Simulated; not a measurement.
# What PBE and CCSD(T) cost for CH7OSi

CH7OSi has 10 atoms, and is taken here as neutral and with spin multiplicity 2. A run at the CCSD(T)/def2-TZVPP level (202 basis functions) finished in 2.7 min, on 4 threads of an Arm Neoverse V1.

Neighbour distances: Si–O 1.66 Å, Si–H 1.48 to 1.49 Å, C–H 1.09 Å. No bond of normal length joins CH4 and SiH3O, which come within 2.46 Å. Single points, run with an electronic-structure code. Settings: unrestricted. Hardware for each run: 4 threads of an Arm Neoverse V1.

| Method | Basis | Energy (hartree) | Correlation energy (hartree) | Wall time | Notes |
| --- | --- | --- | --- | --- | --- |
| BLYP-D4 | def2-TZVPP (202 functions) | −407.00250 | – | 4.2 s |  |
| PBE-D4 | def2-TZVPP (202 functions) | −406.73692 | – | 4.1 s |  |
| B97M-V | def2-TZVPP (202 functions) | −406.94043 | – | 23 s |  |
| r²SCAN-D4 | def2-TZVPP (202 functions) | −406.94482 | – | 12 s |  |
| HF | STO-3G (26 functions) | −400.88719 | – | 0.20 s |  |
| B3LYP-D4 | def2-TZVPP (202 functions) | −407.07826 | – | 9.0 s |  |
| PBE0-D4 | def2-TZVPP (202 functions) | −406.77714 | – | 9.5 s |  |
| ωB97M-V | def2-TZVPP (202 functions) | −406.94585 | – | 29 s |  |
| PBE-QIDH | def2-TZVPP (202 functions) | −406.67177 | – | 9.5 s | 7 frozen orbitals |
| MP2 | def2-QZVPP (394 functions) | −406.34867 | −0.55435 | 55 s | 7 frozen orbitals |
| RPA@PBE | def2-TZVPP (202 functions) | −406.68012 | −0.96253 | 10 s | 7 frozen orbitals |
| CCSD(T) | def2-TZVPP (202 functions) | −406.36614 | −0.58710 | 2.7 min | 7 frozen orbitals |

No ratio to PBE-D4/def2-TZVPP is drawn for the higher levels, because of different settings or searches for a lower state.

The CCSD(T)/def2-TZVPP run was launched with `dft run in.yaml --threads 4 --pin off --events-out ev --progress --plain --max-ram 9574MiB`.

Times are wall-clock times, each measured once on a shared host, where other jobs can slow it. The program was a development build of December 2026, and later builds may differ in speed. Unless noted, its times include a search for a lower state from other starts. The results hold for the settings shown, and need not be converged.
